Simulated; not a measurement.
# The cost of calculations on GeSi2H3Cl

GeSi2H3Cl (SMILES [SiH]#[Ge][SiH2]Cl) has 7 atoms, and is taken here as neutral and with spin multiplicity 1. A run at the r²SCAN-D4/def2-SVP level (101 basis functions) needed 1.8 s, on 1 thread of an Intel Xeon 6975P-C (Granite Rapids). Every run below took under ten seconds.

Neighbour distances: Ge–Si 2.22 to 2.39 Å, Si–Cl 2.16 Å, Si–H 1.47 Å. Single points, run with an electronic-structure code. Each run used 1 thread of an Intel Xeon 6975P-C (Granite Rapids).
- r²SCAN-D4 (def2-SVP, 101 functions; no search from other starts): 1.8 s; energy −3117.28911 hartree, HOMO–LUMO gap 2.09 eV
- HF (STO-3G, 48 functions): 0.34 s; energy −3079.20179 hartree

No ratio is drawn from the two times, since the runs differ in settings.

The r²SCAN-D4/def2-SVP run was launched with `dft run input.yaml --threads 1 --pin off --max-ram 2610MiB --events-out events.jsonl --progress --plain --runs-dir runs`.

Each time is the wall time of a single run on a shared host, where other jobs can slow it. The program was a development build of December 2026, and later builds may differ in speed. Unless noted, its times include a search for a lower state from other starts. The results hold for the settings shown, and need not be converged.
